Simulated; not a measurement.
# The cost of calculations on CH4BNS

CH4BNS has 8 atoms, and is taken here as neutral and with spin multiplicity 1. A run at the CCSD(T)/def2-TZVPP level (191 basis functions) finished in 39 s, on 2 threads of an Arm Neoverse V2. Every run below took under a minute.

Neighbour distances include: B–S 1.77 Å, C–N 1.28 Å, B–C 1.56 Å, S–H 1.34 Å. Single points, run with an electronic-structure code. Settings: def2-TZVPP (191 functions). Each run used 2 threads of an Arm Neoverse V2.

| Method | Energy (hartree) | Correlation energy (hartree) | HOMO–LUMO gap (eV) | Wall time | Notes |
| --- | --- | --- | --- | --- | --- |
| PBE-D4 | −518.03401 | – | – | 1.7 s |  |
| r²SCAN-D4 | −518.26059 | – | – | 3.3 s |  |
| B3LYP-D4 | −518.39638 | – | – | 2.3 s |  |
| PBE0-D4 | −518.07571 | – | 5.24 | 2.1 s |  |
| ωB97M-V | −518.28562 | – | – | 7.0 s |  |
| CCSD(T) | −517.62611 | −0.70659 | – | 39 s | 8 frozen orbitals |

At the same numerical settings on the same kind of machine, r²SCAN-D4 took about 1.9 times as long as PBE-D4, ωB97M-V about 4.1 times and CCSD(T) about 23 times.

The CCSD(T) run was launched with `dft run in.yaml --threads 2 --pin off --events-out ev --progress --plain --max-ram 4352MiB`.

Times are wall-clock times, each measured once on a shared host, where other jobs can slow it. The program was a development build of December 2026, and later builds may differ in speed. Unless noted, its times include a search for a lower state from other starts. Results belong to these settings; their convergence is not shown here.
